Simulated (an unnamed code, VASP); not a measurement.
# The cost of calculations on InGeCl5

The system is a crystal of composition InGeCl5. A relaxation of cell and atoms at the r²SCAN+rVV10 level (7 atoms, 6×6×6 k mesh) finished in 80 s in the unnamed code, on 4 threads of an Arm Neoverse V1.

Starting cell: 7 atoms, space group Immm, edges of 6.873 Å, angles of 137.9°, 108.6° and 86.5°, 28.31 Å³ per atom. Relaxation of cell and atoms, run with the unnamed code. Settings: plane waves to 500 eV with PAW; a 6×6×6 k mesh; no spin polarisation. r²SCAN+rVV10 took 80 s on 4 threads of an Arm Neoverse V1. Result: relaxed volume 28.47 Å³/atom, gap 2.09 eV.

The cell is the same as at the start above. Single point with forces and stress, computed with VASP 6.6.1. Settings: plane waves to 520 eV with PAW (Cl, Ge_d, In_d); a 6×6×6 k mesh; no spin polarisation; PBEsol. Result: gap 1.54 eV, pressure 0.0 GPa, largest force 0.007 eV/Å.

The r²SCAN+rVV10 run was launched with `dft run input.yaml --threads 4 --pin off --max-ram 4608MiB --backend cpu --events-out ev --progress --plain --runs-dir out`.

Times are wall-clock times, each measured once on a host shared with other jobs, which makes it rough. The times of the unnamed code are those of a development build of December 2026. Gaps are read on the k mesh, which can miss the band edges. The results hold for the settings shown, and need not be converged.
